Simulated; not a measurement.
# Timings for WH6OCl: B3LYP and PBE0

WH6OCl has 9 atoms, and is taken here as neutral and with spin multiplicity 2. A geometry optimisation at the PBE0/def2-SVP level (94 basis functions) took 22 s, on 4 threads of an Arm Neoverse V2.

Neighbour distances at the start: W–Cl 2.36 Å, W–O 1.87 Å, W–H 1.66 to 1.69 Å, O–H 0.96 Å. No bond of normal length joins WH5OCl and H, which come within 2.57 Å. Geometry optimisation, computed with an electronic-structure code. Settings: def2-SVP (94 functions); unrestricted; core potential. PBE0 took 22 s on 4 threads of an Arm Neoverse V2. Result: energy −605.58390 hartree, dipole 2.25 D.

Neighbour distances at the start: W–Cl 2.36 Å, W–O 1.88 Å, W–H 1.67 to 1.69 Å, O–H 0.97 Å. No bond of normal length joins WH5OCl and H, which come within 2.57 Å. Geometry optimisation, run with an electronic-structure code. Settings: def2-SVP (94 functions); unrestricted; core potential. B3LYP took 14 s on 2 threads of an AMD EPYC 9R45 (Zen 5). Result: energy −605.87861 hartree, dipole 2.27 D.

The PBE0 run was launched with `dft run input.yaml --threads 4 --pin off --max-ram 5120MiB --backend cpu --events-out ev --progress --plain --runs-dir out`.

Times are wall-clock times, each measured once on a shared host, where other jobs can slow it. The program was a development build of December 2026, and later builds may differ in speed. Unless noted, its times include a search for a lower state from other starts. Results belong to these settings; their convergence is not shown here.
